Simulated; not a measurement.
# Timings for Ga2Te3: PBE, RPA@PBE and more

Ga2Te3 has 5 atoms, and is taken here with a charge of +1 and with spin multiplicity 2. A run at the RPA@PBE/def2-TZVP level (246 basis functions) finished in 17 s, on 4 threads of an Arm Neoverse V2, building on an earlier run. Every run below took under a minute.

Neighbour distances: Te–Te 2.75 Å, Ga–Te 2.90 to 2.91 Å. Single points, run with an electronic-structure code. Settings: unrestricted; no search from other starts. Each run used 4 threads of an Arm Neoverse V2.

| Method | Basis | Energy (hartree) | Correlation energy (hartree) | Wall time | Notes |
| --- | --- | --- | --- | --- | --- |
| PBE-D4 | def2-TZVP (246 functions) | −4653.13624 | – | 7.0 s | core potential; started from an earlier run; also forces |
| r²SCAN-D4 | def2-TZVP (246 functions) | −4653.99512 | – | 15 s | core potential; started from an earlier run |
| HF | STO-3G (117 functions) | −23443.34346 | – | 42 s |  |
| LC-ωPBE | def2-TZVP (246 functions) | −4653.23764 | – | 18 s | core potential; started from an earlier run |
| PBE0-D4 | def2-TZVP (246 functions) | −4653.24589 | – | 14 s | core potential; started from an earlier run |
| B2PLYP | def2-TZVP (246 functions) | −4652.44503 | – | 20 s | 30 frozen orbitals; core potential; started from an earlier run |
| MP2 | def2-TZVP (246 functions) | −4649.20468 | −1.78922 | 21 s | 30 frozen orbitals; core potential; started from an earlier run |
| RPA@PBE | def2-TZVP (246 functions) | −4649.64331 | −2.32042 | 17 s | 30 frozen orbitals; core potential; started from an earlier run |

No ratio to PBE-D4/def2-TZVP is drawn for the higher levels, since the runs differ in settings. ⟨S²⟩ of the unrestricted determinant reaches 1.96, against 0.75 for a pure spin state.

The RPA@PBE/def2-TZVP run was launched with `dft run in.yaml --threads 4 --pin off --events-out ev --progress --plain --max-ram 4787MiB`.

Times are wall-clock times, each measured once on a host shared with other jobs, which makes it rough. The times of the program are those of a development build of December 2026. The results hold for the settings shown, and need not be converged.
